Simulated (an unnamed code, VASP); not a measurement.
# The cost of calculations on Be2Zn10O12

The system is an interface cell of composition Be2Zn10O12. A run at the HSE06 level (24 atoms, 4×4×1 k mesh) finished in 49 s in the unnamed code, on one NVIDIA H100 GPU and 2 threads of an AMD EPYC 7R13 (Zen 3).

Cell: 24 atoms, edges of 3.230, 3.230 and 30.023 Å, angles of 90°, 90° and 120°. Single points with forces, populations and analysis of states, computed with the unnamed code. Settings: a 4×4×1 k mesh; no spin polarisation. Each one ran with one NVIDIA H100 GPU and 2 threads of an AMD EPYC 7R13 (Zen 3).
- r²SCAN (plane waves to 500 eV with PAW): 11 s; gap 1.38 eV, largest force 0.168 eV/Å
- HSE06 (plane waves to 420 eV with PAW): 49 s; gap 2.67 eV, largest force 0.307 eV/Å

No cost ratio is given, since the runs differ in settings.

The cell is the same as above. Single points with forces and stress, computed with VASP 6.6.1. Settings: no spin polarisation. Each run used 1 MPI rank on an Intel Xeon.
- PBEsol (plane waves to 520 eV with PAW (Be, O, Zn); 6×6×1 mesh; also fields on a grid): gap 0.86 eV, largest force 0.061 eV/Å
- r²SCAN (plane waves to 580 eV with PAW (Be, O, Zn); 4×4×1 mesh): gap 1.37 eV, largest force 0.186 eV/Å

r²SCAN includes a first step with PBE.

The HSE06 run was launched with `dft run in.yaml --threads 2 --pin off --max-ram 19000MiB --runs-dir r --events-out ev --progress --plain --backend cuda --devices 0, --max-vram 18GiB`.

Times are wall-clock times, each measured once on a host shared with other jobs, which makes it rough. Other jobs may have used the GPU too. The times of the unnamed code are those of a development build of December 2026. Gaps lie between the cell's highest filled and lowest empty level on the k mesh. The results hold for the settings shown, and need not be converged.
